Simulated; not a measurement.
# The cost of calculations on CH6F2OSi

CH6F2OSi has 11 atoms, and is taken here as neutral and with spin multiplicity 1. A run at the CCSD(T)/def2-TZVPP level (250 basis functions) needed 1.8 min, on 8 threads of an Arm Neoverse V1. Every run below took under five minutes.

Neighbour distances include: Si–F 1.59 Å, C–O 1.41 Å, Si–H 1.47 to 1.48 Å, O–H 0.96 Å. No bond of normal length joins SiH2F2 and CH4O, which come within 2.47 Å. The geometry need not be a minimum. Single points, run with an electronic-structure code. Hardware for each run: 8 threads of an Arm Neoverse V1.

| Method | Basis | Energy (hartree) | Correlation energy (hartree) | HOMO–LUMO gap (eV) | Wall time | Notes |
| --- | --- | --- | --- | --- | --- | --- |
| BLYP-D4 | def2-TZVPP (250 functions) | −606.34110 | – | – | 1.1 s |  |
| PBE-D4 | def2-TZVPP (250 functions) | −605.90413 | – | – | 1.1 s |  |
| B97M-V | def2-TZVPP (250 functions) | −606.21387 | – | – | 4.6 s |  |
| r²SCAN-D4 | def2-TZVPP (250 functions) | −606.21475 | – | – | 2.2 s |  |
| HF | STO-3G (35 functions) | −596.41966 | – | – | 0.10 s |  |
| B3LYP-D4 | def2-TZVPP (250 functions) | −606.42575 | – | – | 1.4 s |  |
| PBE0-D4 | def2-TZVPP (250 functions) | −605.94186 | – | 8.78 | 1.6 s |  |
| ωB97M-V | def2-TZVPP (250 functions) | −606.26319 | – | – | 4.3 s |  |
| B2PLYP | def2-TZVPP (250 functions) | −606.07587 | – | – | 2.7 s | 9 frozen orbitals |
| MP2 | def2-QZVPP (478 functions) | −605.48185 | −1.14508 | – | 12 s | 9 frozen orbitals |
| RPA@PBE | def2-TZVPP (250 functions) | −605.91765 | −1.67056 | – | 2.9 s | 9 frozen orbitals |
| CCSD(T) | def2-TZVPP (250 functions) | −605.43119 | −1.11942 | – | 1.8 min | 9 frozen orbitals |

With matching settings and hardware, B2PLYP/def2-TZVPP took about 2.5 times as long as PBE-D4/def2-TZVPP, RPA@PBE/def2-TZVPP about 2.6 times and CCSD(T)/def2-TZVPP about 100 times. No ratio to PBE-D4/def2-TZVPP is drawn for MP2/def2-QZVPP, since the runs differ in settings.

The CCSD(T)/def2-TZVPP run was launched with `dft run in.yaml --threads 8 --pin off --events-out ev --progress --plain --max-ram 19148MiB`.

Times are wall-clock times, each measured once on a shared host, where other jobs can slow it. The times of the program are those of a development build of December 2026. Unless noted, its times include a search for a lower state from other starts. Results belong to these settings; their convergence is not shown here.
